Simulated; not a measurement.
# The cost of calculations on Ta6Mo

The system is a crystal of composition Ta6Mo. A run at the r²SCAN level (7 atoms, 12×12×12 k mesh) finished in 2.5 min, on 1 thread of an Arm Neoverse V2. Every run below took under ten minutes.

Cell: 7 atoms, space group R-3m, edges of 7.147 Å, angles of 38.2°, 17.87 Å³ per atom. Single points with forces and stress, run with an electronic-structure code. Settings: a 12×12×12 k mesh; no spin polarisation. Hardware for each run: 1 thread of an Arm Neoverse V2.

| Method | Basis | Gap (eV) | Pressure (GPa) | Largest force (eV/Å) | Wall time | Notes |
| --- | --- | --- | --- | --- | --- | --- |
| PBE | PAW, 420 eV | none | 0.0 | 0.004 | 5.4 min | also bands on a path, DOS, Bader charges, populations and fields on a grid |
| r²SCAN | PAW, 500 eV | none | −2.7 | 0.119 | 2.5 min |  |

No cost ratio is given, since the runs differ in settings.

The r²SCAN run was launched with `dft run input.yaml --threads 1 --pin off --max-ram 2560MiB --backend cpu --events-out ev --progress --plain --runs-dir out`.

Times are wall-clock times, each measured once on a host shared with other jobs, which makes it rough. The program was a development build of December 2026, and later builds may differ in speed. Results belong to these settings; their convergence is not shown here.
